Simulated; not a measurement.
# CH8B2Sn: results and run times by method

CH8B2Sn has 12 atoms, and is taken here as neutral and with spin multiplicity 1. A run at the r²SCAN-D4/def2-SVP level (108 basis functions) took 2.1 s, on 2 threads of an Arm Neoverse V1. Every run below took under ten seconds.

Neighbour distances include: Sn–C 2.26 Å, B–B 1.63 Å, Sn–H 1.88 Å, C–H 1.09 Å. No bond of normal length joins CH4Sn and B2H4, which come within 2.87 Å. Single points, run with an electronic-structure code. Each one ran with 2 threads of an Arm Neoverse V1.

| Method | Basis | Energy (hartree) | Wall time | Notes |
| --- | --- | --- | --- | --- |
| r²SCAN-D4 | def2-SVP (108 functions) | −306.74354 | 2.1 s | no search from other starts; core potential |
| HF | STO-3G (50 functions) | −6053.99296 | 0.42 s |  |

No cost ratio is given, since the runs differ in settings.

The r²SCAN-D4/def2-SVP run was launched with `dft run input.yaml --threads 2 --pin off --max-ram 4350MiB --events-out events.jsonl --progress --plain --runs-dir runs`.

Times are wall-clock times, each measured once on a shared host, where other jobs can slow it. The program was a development build of December 2026, and later builds may differ in speed. Unless noted, its times include a search for a lower state from other starts. The results hold for the settings shown, and need not be converged.
